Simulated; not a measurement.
# C7H6FS at 3 levels of theory: results, times and hardware

C7H6FS (SMILES FC=Cc1cccc[s+]1) has 15 atoms, and is taken here with a charge of +1 and with spin multiplicity 1. A run at the CCSD(T)/def2-SVP level (160 basis functions) took 63 s, on 4 threads of an Arm Neoverse V1. Every run below took under five minutes.

Neighbour distances: C–S 1.71 to 1.73 Å, C–F 1.30 Å, C–C 1.35 to 1.44 Å, C–H 1.09 to 1.10 Å. Single points, computed with an electronic-structure code. Each one ran with 4 threads of an Arm Neoverse V1.
- MP2 (def2-TZVPP, 374 functions; 13 frozen orbitals): 16 s; energy −766.91084 hartree, correlation energy −1.49902 hartree
- CCSD(T) (def2-SVP, 160 functions; 13 frozen orbitals): 63 s; energy −766.16430 hartree, correlation energy −1.31618 hartree

No cost ratio is given, since the runs differ in settings.

Another geometry was used too. Neighbour distances: C–S 1.70 to 1.72 Å, C–F 1.31 Å, C–C 1.34 to 1.43 Å, C–H 1.08 Å. Single point, run with an electronic-structure code. Settings: def2-SVP (160 functions); no search from other starts. r²SCAN-D4 took 2.7 s on 4 threads of an Arm Neoverse V1. Result: energy −767.47293 hartree.

The CCSD(T)/def2-SVP run was launched with `dft run input.yaml --threads 4 --pin off --max-ram 7830MiB --events-out events.jsonl --progress --plain --runs-dir runs`.

Each time is the wall time of a single run on a host shared with other jobs, which makes it rough. The program was a development build of December 2026, and later builds may differ in speed. Unless noted, its times include a search for a lower state from other starts. The results hold for the settings shown, and need not be converged.
